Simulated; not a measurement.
# Timings for B32P31Br: PBEsol and HSE06

The system is a supercell of composition B32P31Br with a charge of −1 per cell. A run at the HSE06 level (64 atoms, 1×1×1 shifted k mesh) took 4.0 min, on 7 threads of an Arm Neoverse V2. Every run below took under five minutes.

Cell: 64 atoms, edges of 9.040 Å, angles of 90°, 11.54 Å³ per atom. Single point with forces, populations and analysis of states, run with an electronic-structure code. Settings: plane waves to 420 eV with PAW; a 1×1×1 shifted k mesh; spin-polarised; symmetry off. HSE06 took 4.0 min on 7 threads of an Arm Neoverse V2. Result: largest force 0.297 eV/Å.

At one k point in this cell, the results of HSE06 may be off.

Starting cell: 64 atoms, edges of 9.040 Å, angles of 90°, 11.54 Å³ per atom. Its atoms' positions may differ from those above. Relaxation of the atoms, run with an electronic-structure code. Further output: populations. Settings: plane waves to 420 eV with PAW; a 1×1×1 shifted k mesh; spin-polarised; symmetry off. PBEsol took 50 s on 7 threads of an Arm Neoverse V2. Result: gap 0.08 eV, net moment 0.99 μB.

The HSE06 run was launched with `dft run in.yaml --threads 7 --pin off --max-ram 13300MiB --runs-dir r --events-out ev --progress --plain`.

Times are wall-clock times, each measured once on a shared host, where other jobs can slow it. The program was a development build of December 2026, and later builds may differ in speed. With spin, its times can include a search for a lower state. Gaps lie between the cell's highest filled and lowest empty level on the k mesh. The results hold for the settings shown, and need not be converged.
